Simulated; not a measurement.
# Timings for GaAlH3OCl: PBE0, CCSD(T) and more

GaAlH3OCl (SMILES [Cl][AlH][OH+][GaH]) has 7 atoms, and is taken here with a charge of +1 and with spin multiplicity 2. A run at the CCSD(T)/def2-SVP level (97 basis functions) took 14 s, on 2 threads of an Arm Neoverse V2.

Neighbour distances include: Ga–O 2.05 Å, Al–Cl 2.07 Å, Al–O 1.82 Å, Ga–H 1.62 Å. Single points, computed with an electronic-structure code. Settings: unrestricted. Each one ran with 2 threads of an Arm Neoverse V2.
- PBE0 (def2-TZVPD, 210 functions; also forces): 11 s; energy −2703.80256 hartree
- MP2 (def2-TZVPP, 205 functions; 20 frozen orbitals): 5.1 s; energy −2701.90860 hartree, correlation energy −0.69184 hartree
- CCSD(T) (def2-SVP, 97 functions; 20 frozen orbitals): 14 s; energy −2701.23196 hartree, correlation energy −0.60070 hartree

No ratio to PBE0/def2-TZVPD is drawn for MP2/def2-TZVPP or CCSD(T)/def2-SVP, since the runs differ in settings.

The CCSD(T)/def2-SVP run was launched with `dft run input.yaml --threads 2 --pin off --max-ram 4350MiB --events-out events.jsonl --progress --plain --runs-dir runs`.

Each time is the wall time of a single run on a shared host, where other jobs can slow it. The times of the program are those of a development build of December 2026. Unless noted, its times include a search for a lower state from other starts. Results belong to these settings; their convergence is not shown here.
